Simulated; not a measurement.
# How long does r²SCAN take for Pb2Sn3S5?

The system is a crystal of composition Pb2Sn3S5. A run at the r²SCAN level (10 atoms, 10×10×2 k mesh) needed 6.3 min, on 4 threads of an Intel Xeon at 2.5 GHz (Skylake/Cascade Lake). Every run below took under ten minutes.

Cell: 10 atoms, space group Cm, edges of 4.210, 4.210 and 17.221 Å, angles of 96.8°, 96.8° and 59.5°, 26.06 Å³ per atom. Single points with forces, stress, bands on a path, DOS, Bader charges, populations and fields on a grid, computed with an electronic-structure code. Settings: a 10×10×2 k mesh; no spin polarisation. Hardware for each run: 4 threads of an Intel Xeon at 2.5 GHz (Skylake/Cascade Lake).
- PBE (plane waves to 420 eV with PAW): 4.0 min; gap 0.15 eV, pressure 0.0 GPa, largest force 0.005 eV/Å
- r²SCAN (plane waves to 500 eV with PAW): 6.3 min; gap 0.21 eV, pressure −1.0 GPa, largest force 0.084 eV/Å

No ratio is drawn from the two times, since the runs differ in settings.

The r²SCAN run was launched with `dft run input.yaml --threads 4 --pin off --max-ram 8192MiB --backend cpu --events-out ev --progress --plain --runs-dir out`.

Times are wall-clock times, each measured once on a shared host, where other jobs can slow it. The program was a development build of December 2026, and later builds may differ in speed. Gaps are read on the k mesh, which can miss the band edges. The results hold for the settings shown, and need not be converged.
